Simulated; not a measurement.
# Na2H2: results and run times by method

Na2H2 has 4 atoms, and is taken here with a charge of −1 and with spin multiplicity 2. A run at the PBE0-D4/def2-TZVPD level (88 basis functions) finished in 3.3 s, on 4 threads of an Arm Neoverse V2. Every run below took under ten seconds.

Neighbour distances: Na–Na 2.81 Å, Na–H 2.11 Å. Single points, run with an electronic-structure code. Settings: def2-TZVPD (88 functions); unrestricted. Each one ran with 4 threads of an Arm Neoverse V2.

| Method | Energy (hartree) | Wall time | Notes |
| --- | --- | --- | --- |
| PBE-D4 | −325.52692 | 1.0 s | no search from other starts; started from an earlier run |
| r²SCAN-D4 | −325.69396 | 2.1 s | no search from other starts; started from an earlier run |
| PBE0-D4 | −325.55377 | 3.3 s |  |

No ratio to PBE-D4 is drawn for r²SCAN-D4 or PBE0-D4, because of different settings or a start from an earlier run. The highest filled level lies above zero in at least one run, where the extra charge is then held only by the finite basis.

The PBE0-D4 run was launched with `dft run in.yaml --threads 4 --pin off --events-out ev --progress --plain --max-ram 3916MiB`.

Times are wall-clock times, each measured once on a host shared with other jobs, which makes it rough. The program was a development build of December 2026, and later builds may differ in speed. Unless noted, its times include a search for a lower state from other starts. The results hold for the settings shown, and need not be converged.
